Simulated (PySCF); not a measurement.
# SiN2H6F4: results and run times by method

SiN2H6F4 has 13 atoms, and is taken here as neutral and with spin multiplicity 1. An NMR calculation at the PBE0/pcSseg-1 level (156 basis functions) needed 51 s in PySCF, on 1 thread of an AMD EPYC. Every run below took under a minute.

Neighbour distances: Si–F 1.65 to 1.67 Å, Si–N 2.04 Å, N–H 1.02 Å. NMR calculations, computed with PySCF 2.14.0 (with in-house routines). Settings: pcSseg-1 (156 functions); density fitting. Each one ran with 1 thread of an AMD EPYC.

| Method | Mean H shielding (ppm) | HOMO–LUMO gap (eV) | Wall time | Notes |
| --- | --- | --- | --- | --- |
| PBE0 | 28.91 | 9.59 | 51 s | also field gradients and fields on a grid |
| ωB97X-D | 28.96 | 13.45 | 49 s |  |

No ratio is drawn from the two times, since the runs differ in settings.

Times are wall-clock times, each measured once on a host shared with other jobs, which makes it rough. The results hold for the settings shown, and need not be converged.
